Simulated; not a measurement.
C2H7ClO2Sn at 8 levels of theory: results, times and hardware

C2H7ClO2Sn (SMILES C[O][SnH]([Cl])[O]C) has 13 atoms, and is taken here as neutral and with spin multiplicity 1. A run at the CCSD(T)/def2-TZVPP level (314 basis functions) finished in 14 s, on one NVIDIA H100 GPU and 2 threads of an AMD EPYC 7R13 (Zen 3). Every run below took under a minute.

Neighbour distances include: Sn–Cl 2.33 Å, Sn–O 1.94 to 1.95 Å, C–O 1.41 Å, Sn–H 1.69 Å. Single points, run with an electronic-structure code. Settings: core potential. Each one ran with one NVIDIA H100 GPU and 2 threads of an AMD EPYC 7R13 (Zen 3).

Method     Basis                       Energy (hartree)  Correlation energy (hartree)  HOMO–LUMO gap (eV)  Dipole (D)  Wall time  Notes
PBE-D4     def2-TZVPP (314 functions)  −905.07737        –                             4.29                1.02        3.2 s      also forces
r²SCAN-D4  def2-TZVPP (314 functions)  −905.46225        –                             4.88                1.08        4.2 s      also forces
PBE0-D4    def2-TZVPP (314 functions)  −905.13320        –                             6.86                –           4.2 s
ωB97M-V    def2-TZVPP (314 functions)  −905.36813        –                             11.28               1.09        5.5 s      also forces
ωB97X-V    def2-TZVPP (314 functions)  −905.37412        –                             11.52               –           6.0 s
B2PLYP     def2-TZVPP (314 functions)  −905.02023        –                             –                   –           4.5 s      13 frozen orbitals
MP2        def2-QZVPP (590 functions)  −904.20680        −1.63230                      –                   –           7.5 s      13 frozen orbitals
CCSD(T)    def2-TZVPP (314 functions)  −903.97318        −1.42595                      –                   –           14 s       13 frozen orbitals

No ratio to PBE-D4/def2-TZVPP is drawn for the higher levels, because of different settings or a GPU on a shared host.

The CCSD(T)/def2-TZVPP run was launched with:
    dft run in.yaml --threads 2 --pin off --events-out ev --progress --plain --max-ram 32768MiB --backend cuda --devices 0, --max-vram 18GiB

Times are wall-clock times, each measured once on a host shared with other jobs, which makes it rough. Other jobs may have used the GPU too. The program was a development build of December 2026, and later builds may differ in speed. Unless noted, its times include a search for a lower state from other starts. Results belong to these settings; their convergence is not shown here.
